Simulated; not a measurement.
How long does CCSD(T) take for C3H7Al?

C3H7Al has 11 atoms, and is taken here as neutral and with spin multiplicity 1. A run at the CCSD(T)/def2-TZVPP level (233 basis functions) took 59 s, on 4 threads of a virtual AMD Turin. Every run below took under a minute.

Neighbour distances: Al–C 1.97 Å, C–C 1.20 Å, Al–H 1.60 Å, C–H 1.07 to 1.10 Å. No bond of normal length joins CH5Al and C2H2, which come within 2.50 Å. The geometry need not be a minimum. Single points, run with an electronic-structure code. Hardware for each run: 4 threads of a virtual AMD Turin.

Method     Basis                       Energy (hartree)  Correlation energy (hartree)  HOMO–LUMO gap (eV)  Wall time  Notes
BLYP-D4    def2-TZVPP (233 functions)  −360.87558        –                             –                   1.7 s
PBE-D4     def2-TZVPP (233 functions)  −360.61337        –                             –                   1.6 s
B97M-V     def2-TZVPP (233 functions)  −360.86988        –                             –                   4.9 s
r²SCAN-D4  def2-TZVPP (233 functions)  −360.81484        –                             –                   2.7 s
HF         STO-3G (31 functions)       −355.17948        –                             –                   0.31 s
B3LYP-D4   def2-TZVPP (233 functions)  −360.96544        –                             –                   2.4 s
PBE0-D4    def2-TZVPP (233 functions)  −360.65332        –                             6.87                2.1 s
ωB97M-V    def2-TZVPP (233 functions)  −360.83384        –                             –                   6.5 s
B2PLYP     def2-TZVPP (233 functions)  −360.68993        –                             –                   6.5 s      8 frozen orbitals
MP2        def2-QZVPP (451 functions)  −360.20009        −0.62547                      –                   20 s       8 frozen orbitals
RPA@PBE    def2-TZVPP (233 functions)  −360.54208        −1.02219                      –                   5.5 s      8 frozen orbitals
CCSD(T)    def2-TZVPP (233 functions)  −360.21954        −0.65768                      –                   59 s       8 frozen orbitals

On like hardware and at like settings, B2PLYP/def2-TZVPP took about 4.1 times as long as PBE-D4/def2-TZVPP, RPA@PBE/def2-TZVPP about 3.4 times and CCSD(T)/def2-TZVPP about 36 times. No ratio to PBE-D4/def2-TZVPP is drawn for MP2/def2-QZVPP, since the runs differ in settings.

The CCSD(T)/def2-TZVPP run was launched with:
    dft run in.yaml --threads 4 --pin off --events-out ev --progress --plain --max-ram 9574MiB

Times are wall-clock times, each measured once on a shared host, where other jobs can slow it. The times of the program are those of a development build of December 2026. Unless noted, its times include a search for a lower state from other starts. Results belong to these settings; their convergence is not shown here.
